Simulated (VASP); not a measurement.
# The cost of calculations on BeOBr

The system is a crystal of composition BeOBr. A run at the HSE06 level (6 atoms, 3×3×2 k mesh) needed 3.3 min in VASP, with 1 MPI rank on an AMD EPYC 7R43 (Zen 3).

Cell: 6 atoms, space group P4/nmm, edges of 3.565, 3.565 and 6.843 Å, angles of 90°, 14.49 Å³ per atom. Single point with forces and stress, computed with VASP 6.6.1. Settings: plane waves to 520 eV with PAW (Be, Br, O); a 3×3×2 k mesh; no spin polarisation. HSE06 (PRECFOCK = Fast) took 3.3 min with 1 MPI rank on an AMD EPYC 7R43 (Zen 3). Result: no gap, pressure −12.4 GPa, largest force 3.546 eV/Å.

The forces show that the atoms are well away from equilibrium. The time of HSE06 includes a first step with PBE, which took 16 s.

Another cell: 6 atoms, space group P4/nmm, edges of 3.578, 3.578 and 6.734 Å, angles of 90°, 14.37 Å³ per atom. Single point with forces and stress, run with VASP 6.6.1. Settings: plane waves to 660 eV with PAW (Be, Br, O); a 9×9×5 k mesh; no spin polarisation. r²SCAN took 5.2 min with 1 MPI rank on an Intel Xeon. Result: no gap, pressure −11.4 GPa, largest force 3.598 eV/Å.

The forces show that the atoms are well away from equilibrium. The time of r²SCAN includes a first step with PBE, which took 1.8 min.

Each step of the HSE06 run was launched with `mpirun -np 1 vasp_std > vasp.out`.

Times are wall-clock times, each measured once on a host shared with other jobs, which makes it rough. The 3×3×2 mesh is coarse, and a denser one would cost more. Results belong to these settings; their convergence is not shown here.
